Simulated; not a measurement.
# GeSiH2F2: results and run times by method

GeSiH2F2 (SMILES F[SiH](F)[GeH]) has 6 atoms, and is taken here as neutral and with spin multiplicity 3, which need not be its ground state. A run at the PBE0/def2-TZVPD level (195 basis functions) took 10 s, on 2 threads of an Intel Xeon Platinum 8488C (Sapphire Rapids). Every run below took under a minute.

Neighbour distances: Ge–Si 2.32 Å, Si–F 1.60 to 1.61 Å, Ge–H 1.58 Å, Si–H 1.46 Å. Single points, run with an electronic-structure code. Settings: unrestricted. Each one ran with 2 threads of an Intel Xeon Platinum 8488C (Sapphire Rapids).

| Method | Basis | Energy (hartree) | Wall time | Notes |
| --- | --- | --- | --- | --- |
| r²SCAN-D4 | def2-SVP (88 functions) | −2566.80168 | 2.2 s | no search from other starts |
| HF | STO-3G (39 functions) | −2534.56501 | 0.38 s |  |

No cost ratio is given, since the runs differ in settings.

Another geometry was used too. Neighbour distances: Ge–Si 2.45 Å, Si–F 1.63 Å, Ge–H 1.59 Å, Si–H 1.49 Å. Single point, run with an electronic-structure code. Settings: def2-TZVPD (195 functions); unrestricted. PBE0 took 10 s on 2 threads of an Intel Xeon Platinum 8488C (Sapphire Rapids). Result: energy −2566.95458 hartree.

The PBE0/def2-TZVPD run was launched with `dft run input.yaml --threads 2 --pin off --max-ram 4350MiB --events-out events.jsonl --progress --plain --runs-dir runs`.

Times are wall-clock times, each measured once on a shared host, where other jobs can slow it. The times of the program are those of a development build of December 2026. Unless noted, its times include a search for a lower state from other starts. Results belong to these settings; their convergence is not shown here.
